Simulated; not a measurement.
# What HF and r²SCAN cost for CH3AlFO2

CH3AlFO2 (SMILES OC[O][Al][F]) has 8 atoms, and is taken here as neutral and with spin multiplicity 2. A run at the r²SCAN-D4/def2-SVP level (89 basis functions) needed 1.4 s, on 2 threads of an Intel Xeon 6975P-C (Granite Rapids). Every run below took under ten seconds.

Neighbour distances include: Al–F 1.68 Å, Al–O 1.66 Å, C–O 1.38 to 1.40 Å, O–H 0.96 Å. Single points, run with an electronic-structure code. Settings: unrestricted. Hardware for each run: 2 threads of an Intel Xeon 6975P-C (Granite Rapids).
- r²SCAN-D4 (def2-SVP, 89 functions; no search from other starts): 1.4 s; energy −532.21542 hartree
- HF (STO-3G, 32 functions): 0.18 s; energy −523.82471 hartree

No cost ratio is given, since the runs differ in settings.

The r²SCAN-D4/def2-SVP run was launched with `dft run input.yaml --threads 2 --pin off --max-ram 4350MiB --events-out events.jsonl --progress --plain --runs-dir runs`.

Each time is the wall time of a single run on a shared host, where other jobs can slow it. The times of the program are those of a development build of December 2026. Unless noted, its times include a search for a lower state from other starts. The results hold for the settings shown, and need not be converged.
